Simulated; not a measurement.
CH4Ge2Si at 2 levels of theory: results, times and hardware

CH4Ge2Si has 8 atoms, and is taken here as neutral and with spin multiplicity 1. A run at the r²SCAN-D4/def2-SVP level (116 basis functions) took 2.5 s, on 2 threads of an Intel Xeon Platinum 8259CL (Cascade Lake). Every run below took under ten seconds.

Neighbour distances include: Ge–Ge 2.90 Å, Ge–C 2.07 Å, Si–C 1.80 Å, Ge–H 1.68 to 1.89 Å. Single points, computed with an electronic-structure code. Hardware for each run: 2 threads of an Intel Xeon Platinum 8259CL (Cascade Lake).

Method     Basis                     Energy (hartree)  HOMO–LUMO gap (eV)  Wall time  Notes
r²SCAN-D4  def2-SVP (116 functions)  −4483.24404       3.81                2.5 s      no search from other starts
HF         STO-3G (54 functions)     −4428.66801       –                   0.58 s

No ratio is drawn from the two times, since the runs differ in settings.

The r²SCAN-D4/def2-SVP run was launched with:
    dft run input.yaml --threads 2 --pin off --max-ram 4350MiB --events-out events.jsonl --progress --plain --runs-dir runs

Times are wall-clock times, each measured once on a shared host, where other jobs can slow it. The times of the program are those of a development build of December 2026. Unless noted, its times include a search for a lower state from other starts. Results belong to these settings; their convergence is not shown here.
